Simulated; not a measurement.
# C3H8AlN: results and run times by method

C3H8AlN has 13 atoms, and is taken here as neutral and with spin multiplicity 1. A run at the CCSD(T)/def2-TZVPP level (278 basis functions) took 56 s, on 8 threads of an Intel Xeon Platinum 8488C (Sapphire Rapids).

Neighbour distances include: Al–N 2.03 Å, Al–C 1.97 Å, C–N 1.14 Å, C–C 1.44 Å. The geometry need not be a minimum. Single points, computed with an electronic-structure code. Each one ran with 8 threads of an Intel Xeon Platinum 8488C (Sapphire Rapids).

| Method | Basis | Energy (hartree) | Correlation energy (hartree) | HOMO–LUMO gap (eV) | Wall time | Notes |
| --- | --- | --- | --- | --- | --- | --- |
| LDA | def2-TZVPP (278 functions) | −413.73664 | – | – | 0.75 s |  |
| PBE-D4 | def2-TZVPP (278 functions) | −416.01573 | – | – | 1.1 s |  |
| B97M-V | def2-TZVPP (278 functions) | −416.32897 | – | – | 3.1 s |  |
| r²SCAN-D4 | def2-TZVPP (278 functions) | −416.25106 | – | – | 1.6 s |  |
| HF | STO-3G (37 functions) | −409.62486 | – | – | 0.10 s |  |
| B3LYP-D4 | def2-TZVPP (278 functions) | −416.43296 | – | – | 1.3 s |  |
| PBE0-D4 | def2-TZVPP (278 functions) | −416.05738 | – | 6.11 | 1.4 s |  |
| ωB97M-V | def2-TZVPP (278 functions) | −416.27786 | – | – | 3.0 s |  |
| B2PLYP | def2-TZVPP (278 functions) | −416.11484 | – | – | 2.6 s | 9 frozen orbitals |
| MP2 | def2-QZVPP (538 functions) | −415.56535 | −0.84045 | – | 12 s | 9 frozen orbitals |
| RPA@PBE | def2-TZVPP (278 functions) | −415.99027 | −1.33629 | – | 3.3 s | 9 frozen orbitals |
| CCSD(T) | def2-TZVPP (278 functions) | −415.57990 | −0.87009 | – | 56 s | 9 frozen orbitals |

With matching settings and hardware, B2PLYP/def2-TZVPP took about 2.5 times as long as PBE-D4/def2-TZVPP, RPA@PBE/def2-TZVPP about 3.1 times and CCSD(T)/def2-TZVPP about 53 times. No ratio to PBE-D4/def2-TZVPP is drawn for MP2/def2-QZVPP, since the runs differ in settings.

The CCSD(T)/def2-TZVPP run was launched with `dft run in.yaml --threads 8 --pin off --events-out ev --progress --plain --max-ram 19148MiB`.

Each time is the wall time of a single run on a shared host, where other jobs can slow it. The program was a development build of December 2026, and later builds may differ in speed. Unless noted, its times include a search for a lower state from other starts. Results belong to these settings; their convergence is not shown here.
